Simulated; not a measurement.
CH3BFN at 11 levels of theory: results, times and hardware

CH3BFN (SMILES C=NBF) has 7 atoms, and is taken here as neutral and with spin multiplicity 1. A run at the CCSD(T)/def2-TZVPP level (166 basis functions) needed 36 s, on 2 threads of an Arm Neoverse V1. Every run below took under a minute.

Neighbour distances include: B–F 1.34 Å, C–N 1.24 Å, B–N 1.37 Å, C–H 1.10 Å. Single points, computed with an electronic-structure code. Each one ran with 2 threads of an Arm Neoverse V1.

Method        Basis                       Energy (hartree)  Correlation energy (hartree)  HOMO–LUMO gap (eV)  Dipole (D)  Wall time  Notes
BLYP-D4       def2-TZVPP (166 functions)  −219.46154        –                             4.00                –           1.5 s
revPBE-D4     def2-TZVPP (166 functions)  −219.44161        –                             4.01                –           1.4 s
B97M-V        def2-TZVPP (166 functions)  −219.46458        –                             4.66                –           7.5 s
r²SCAN-D4     def2-TZVPP (166 functions)  −219.38543        –                             4.46                2.88        3.8 s      also forces
CAM-B3LYP-D4  def2-TZVPP (166 functions)  −219.41983        –                             9.06                –           2.2 s
HSE06-D4      def2-TZVPP (166 functions)  −219.24522        –                             5.66                –           2.2 s
PBE0-D4       def2-TZVPP (166 functions)  −219.25612        –                             6.46                –           2.1 s
B2PLYP        def2-TZVPP (166 functions)  −219.34595        –                             –                   –           3.4 s      4 frozen orbitals
MP2           def2-QZVPP (318 functions)  −219.10403        −0.75720                      –                   –           12 s       4 frozen orbitals
RPA@PBE       def2-TZVPP (166 functions)  −219.40768        −1.11590                      –                   –           3.6 s      4 frozen orbitals
CCSD(T)       def2-TZVPP (166 functions)  −219.08754        −0.75072                      –                   –           36 s       4 frozen orbitals

On like hardware and at like settings, B2PLYP/def2-TZVPP took about 2.2 times as long as BLYP-D4/def2-TZVPP, RPA@PBE/def2-TZVPP about 2.4 times and CCSD(T)/def2-TZVPP about 24 times. No ratio to BLYP-D4/def2-TZVPP is drawn for r²SCAN-D4/def2-TZVPP or MP2/def2-QZVPP, since the runs differ in settings.

The CCSD(T)/def2-TZVPP run was launched with:
    dft run in.yaml --threads 2 --pin off --events-out ev --progress --plain --max-ram 4352MiB

Each time is the wall time of a single run on a host shared with other jobs, which makes it rough. The program was a development build of December 2026, and later builds may differ in speed. Unless noted, its times include a search for a lower state from other starts. Results belong to these settings; their convergence is not shown here.
